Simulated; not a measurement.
# What r²SCAN and PBE0 cost for GeSi2H8O2

GeSi2H8O2 (SMILES [SiH3]O[SiH2][O][GeH3]) has 13 atoms, and is taken here as neutral and with spin multiplicity 3, which need not be its ground state. A run at the PBE0/def2-SVPD level (196 basis functions) took 47 s, on 2 threads of an Intel Xeon 6975P-C (Granite Rapids). Every run below took under a minute.

Neighbour distances: Ge–O 1.78 Å, Si–O 1.65 to 1.66 Å, Ge–H 1.53 to 1.54 Å, Si–H 1.49 Å. Single point, computed with an electronic-structure code. Settings: def2-SVPD (196 functions); unrestricted. PBE0 took 47 s on 2 threads of an Intel Xeon 6975P-C (Granite Rapids). Result: energy −2809.90237 hartree.

Another geometry was used too. Neighbour distances: Ge–O 1.73 Å, Si–O 1.62 Å, Ge–H 1.50 Å, Si–H 1.46 to 1.47 Å. Single point, run with an electronic-structure code. Settings: def2-SVP (136 functions); unrestricted; no search from other starts. r²SCAN-D4 took 3.6 s on 2 threads of an Intel Xeon 6975P-C (Granite Rapids). Result: energy −2810.42246 hartree.

The PBE0/def2-SVPD run was launched with `dft run input.yaml --threads 2 --pin off --max-ram 6090MiB --events-out events.jsonl --progress --plain --runs-dir runs`.

Times are wall-clock times, each measured once on a shared host, where other jobs can slow it. The program was a development build of December 2026, and later builds may differ in speed. Unless noted, its times include a search for a lower state from other starts. Results belong to these settings; their convergence is not shown here.
